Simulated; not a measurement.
# LiZr2N3: results and run times by method

The system is a crystal of composition LiZr2N3. A relaxation of cell and atoms at the r²SCAN+rVV10 level (6 atoms, 12×12×4 k mesh) took 1.8 min, on 2 threads of an Arm Neoverse V1.

Starting cell: 6 atoms, space group P3m1, edges of 3.553, 3.553 and 6.544 Å, angles of 90°, 90° and 120°, 11.92 Å³ per atom. Relaxation of cell and atoms, run with an electronic-structure code. Settings: plane waves to 500 eV with PAW; a 12×12×4 k mesh; no spin polarisation. r²SCAN+rVV10 took 1.8 min on 2 threads of an Arm Neoverse V1. Result: relaxed volume 12.12 Å³/atom, gap 1.49 eV.

Starting cell: 6 atoms, space group P1, edges of 3.567, 3.547 and 6.522 Å, angles of 89.5°, 90° and 120°, 11.91 Å³ per atom. Relaxation of cell and atoms, computed with an electronic-structure code. Settings: plane waves to 420 eV with PAW; a 6×6×4 k mesh; no spin polarisation. PBEsol took 3.2 min on 2 threads of an Arm Neoverse V1. Result: relaxed volume 11.23 Å³/atom, no gap.

The r²SCAN+rVV10 run was launched with `dft run input.yaml --threads 2 --pin off --max-ram 2211MiB --backend cpu --events-out ev --progress --plain --runs-dir out`.

Each time is the wall time of a single run on a host shared with other jobs, which makes it rough. The times of the program are those of a development build of December 2026. Gaps are read on the k mesh, which can miss the band edges. Results belong to these settings; their convergence is not shown here.
